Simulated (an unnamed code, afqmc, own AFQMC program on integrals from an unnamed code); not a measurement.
# HfCl2 at 11 levels of theory: results, times and hardware

HfCl2 has 3 atoms, and is taken here as neutral and with spin multiplicity 3, which need not be its ground state. A run at the CCSDT(Q)/def2-SVP level (68 basis functions) needed 29 s in the unnamed code, on one NVIDIA H100 GPU and 2 threads of an AMD EPYC 7R13 (Zen 3).

Neighbour distances: Hf–Cl 2.36 Å. Single points, run with the unnamed code. Settings: def2-SVP (68 functions); unrestricted; core potential.

| Method | Energy (hartree) | Correlation energy (hartree) | Wall time | Hardware | Notes |
| --- | --- | --- | --- | --- | --- |
| PBE | −967.83622 | – | 3.2 s | 1 thread, AMD EPYC 7R13 (Zen 3) |  |
| r²SCAN | −968.16782 | – | 14 s | 1 thread, AMD EPYC 7R13 (Zen 3) | also forces |
| HF | −966.30330 | – | 1.0 s | 1 thread, AMD EPYC 7R13 (Zen 3) |  |
| B3LYP | −968.24177 | – | 3.2 s | 1 thread, AMD EPYC 7R13 (Zen 3) |  |
| PBE0 | −967.88319 | – | 3.9 s | 1 thread, AMD EPYC 7R13 (Zen 3) | also forces |
| r²SCAN0 | −968.12155 | – | 7.5 s | 1 thread, AMD EPYC 7R13 (Zen 3) |  |
| B2PLYP | −967.72997 | – | 4.2 s | 1 thread, AMD EPYC 7R13 (Zen 3) | 14 frozen orbitals |
| RPA@PBE | −966.79786 | −0.53016 | 5.5 s | 1 thread, AMD EPYC 7R13 (Zen 3) | 14 frozen orbitals |
| CCSD(T) | −966.64798 | −0.34468 | 23 s | 1 thread, AMD EPYC 7R13 (Zen 3) | 14 frozen orbitals; also forces |
| CCSDT(Q) | −966.64939 | −0.34609 | 29 s | 1 × NVIDIA H100 + 2 threads, AMD EPYC 7R13 (Zen 3) | 14 frozen orbitals |

No ratio to PBE is drawn for the higher levels, because of different hardware or settings or searches for a lower state. CCSDT(Q) lies 1.41 millihartree below CCSD(T).

Neighbour distances: Hf–Cl 2.36 Å. Single point, computed with afqmc (an in-house AFQMC program). Settings: def2-TZVP (114 functions); unrestricted; 18 correlated electrons; integrals made beforehand. AFQMC/HF (phaseless, with the HF trial state; statistical error 1.45 millihartree) result: energy −967.10954 hartree.

Neighbour distances at the start: Hf–Cl 2.24 Å. Geometry optimisation, computed with the unnamed code. Settings: def2-SVP (68 functions); unrestricted; core potential. PBE0 took 25 s on one NVIDIA H100 GPU and 1 thread of an AMD EPYC 7R13 (Zen 3). Result: energy −967.88395 hartree, dipole 1.32 D.

The CCSDT(Q)/def2-SVP run was launched with `dft run in.yaml --threads 2 --pin off --events-out ev --progress --plain --max-ram 23808MiB --backend cuda --devices 0, --max-vram 18GiB`.

Times are wall-clock times, each measured once on a shared host, where other jobs can slow it. Other jobs may have used the GPU too. The unnamed code was a development build of December 2026, and later builds may differ in speed. Unless noted, its times include a search for a lower state from other starts. The results hold for the settings shown, and need not be converged.
